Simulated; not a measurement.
# C5H4S: results and run times by method

C5H4S (SMILES C#CC#CCS) has 10 atoms, and is taken here as neutral and with spin multiplicity 1. A run at the CCSD(T)/def2-SVP level (108 basis functions) needed 13 s, on 2 threads of an Arm Neoverse V1. Every run below took under a minute.

Neighbour distances: C–S 1.85 Å, C–C 1.23 to 1.45 Å, S–H 1.36 Å, C–H 1.08 to 1.11 Å. Single points, computed with an electronic-structure code. Each one ran with 2 threads of an Arm Neoverse V1.

| Method | Basis | Energy (hartree) | Correlation energy (hartree) | Wall time | Notes |
| --- | --- | --- | --- | --- | --- |
| MP2 | def2-TZVPP (253 functions) | −590.09120 | −0.94957 | 8.1 s | 10 frozen orbitals |
| CCSD(T) | def2-SVP (108 functions) | −589.64033 | −0.84960 | 13 s | 10 frozen orbitals |

No cost ratio is given, since the runs differ in settings.

Another geometry was used too. Neighbour distances: C–S 1.85 Å, C–C 1.20 to 1.43 Å, S–H 1.33 Å, C–H 1.05 to 1.09 Å. Single point, run with an electronic-structure code. Settings: def2-SVP (108 functions); no search from other starts. r²SCAN-D4 took 1.9 s on 2 threads of an Arm Neoverse V1. Result: energy −590.57746 hartree, HOMO–LUMO gap 4.32 eV.

The CCSD(T)/def2-SVP run was launched with `dft run input.yaml --threads 2 --pin off --max-ram 5220MiB --events-out events.jsonl --progress --plain --runs-dir runs`.

Times are wall-clock times, each measured once on a host shared with other jobs, which makes it rough. The program was a development build of December 2026, and later builds may differ in speed. Unless noted, its times include a search for a lower state from other starts. Results belong to these settings; their convergence is not shown here.
